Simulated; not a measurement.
# What PBE and RPA@PBE cost for Ga7Sb7

Ga7Sb7 has 14 atoms, and is taken here with a charge of +1 and with spin multiplicity 2. A run at the RPA@PBE/def2-SVP level (406 basis functions) took 22 s, on one NVIDIA H100 GPU and 2 threads of an AMD EPYC 7R13 (Zen 3), building on an earlier run.

Neighbour distances: Sb–Sb 2.96 Å, Ga–Sb 2.59 to 3.26 Å, Ga–Ga 2.79 to 3.03 Å. Single points, computed with an electronic-structure code. Settings: unrestricted. Each run used one NVIDIA H100 GPU and 2 threads of an AMD EPYC 7R13 (Zen 3).

| Method | Basis | Energy (hartree) | Correlation energy (hartree) | Wall time | Notes |
| --- | --- | --- | --- | --- | --- |
| PBE-D4 | def2-SVP (406 functions) | −15152.39848 | – | 9.0 s | no search from other starts; density fitting; core potential; started from an earlier run |
| r²SCAN-D4 | def2-TZVP (686 functions) | −15156.73794 | – | 12 s | no search from other starts; density fitting; core potential; started from an earlier run |
| HF | STO-3G (315 functions) | −57067.06797 | – | 63 s | no search from other starts |
| PBE0-D4 | def2-SVP (406 functions) | −15152.71322 | – | 13 s | density fitting; core potential |
| MP2 | def2-SVP (406 functions) | −15138.34726 | −2.35581 | 23 s | 91 frozen orbitals; no search from other starts; core potential; started from an earlier run |
| RPA@PBE | def2-SVP (406 functions) | −15139.03329 | −3.29862 | 22 s | 91 frozen orbitals; no search from other starts; core potential; started from an earlier run |

No ratio to PBE-D4/def2-SVP is drawn for the higher levels, since the runs differ in settings. ⟨S²⟩ of the unrestricted determinant reaches 6.71, against 0.75 for a pure spin state.

The RPA@PBE/def2-SVP run was launched with `dft run in.yaml --threads 2 --pin off --events-out ev --progress --plain --max-ram 32768MiB --backend cuda --devices 0, --max-vram 18GiB`.

Times are wall-clock times, each measured once on a host shared with other jobs, which makes it rough. Other jobs may have used the GPU too. The program was a development build of December 2026, and later builds may differ in speed. Unless noted, its times include a search for a lower state from other starts. The results hold for the settings shown, and need not be converged.
